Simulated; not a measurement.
# AlBSiH6 at 6 levels of theory: results, times and hardware

AlBSiH6 has 9 atoms, and is taken here as neutral and with spin multiplicity 1. A run at the CCSD(T)/def2-TZVPP level (199 basis functions) needed 34 s, on 2 threads of an Arm Neoverse V1. Every run below took under a minute.

Neighbour distances include: Al–Si 2.43 Å, B–Si 1.85 Å, Al–B 2.00 Å, Si–H 1.49 to 1.56 Å. No bond of normal length joins AlBSiH4 and H2, which come within 3.25 Å. Single points, run with an electronic-structure code. Settings: def2-TZVPP (199 functions). Each one ran with 2 threads of an Arm Neoverse V1.

| Method | Energy (hartree) | Correlation energy (hartree) | HOMO–LUMO gap (eV) | Wall time | Notes |
| --- | --- | --- | --- | --- | --- |
| PBE-D4 | −559.96074 | – | – | 2.3 s |  |
| r²SCAN-D4 | −560.22042 | – | – | 4.2 s |  |
| B3LYP-D4 | −560.35640 | – | – | 2.8 s |  |
| PBE0-D4 | −560.01805 | – | 4.90 | 3.1 s |  |
| ωB97M-V | −560.21617 | – | – | 10 s |  |
| CCSD(T) | −559.33067 | −0.41075 | – | 34 s | 11 frozen orbitals |

At the same numerical settings on the same kind of machine, r²SCAN-D4 took about 1.8 times as long as PBE-D4, ωB97M-V about 4.3 times and CCSD(T) about 15 times.

The CCSD(T) run was launched with `dft run in.yaml --threads 2 --pin off --events-out ev --progress --plain --max-ram 4352MiB`.

Times are wall-clock times, each measured once on a host shared with other jobs, which makes it rough. The program was a development build of December 2026, and later builds may differ in speed. Unless noted, its times include a search for a lower state from other starts. The results hold for the settings shown, and need not be converged.
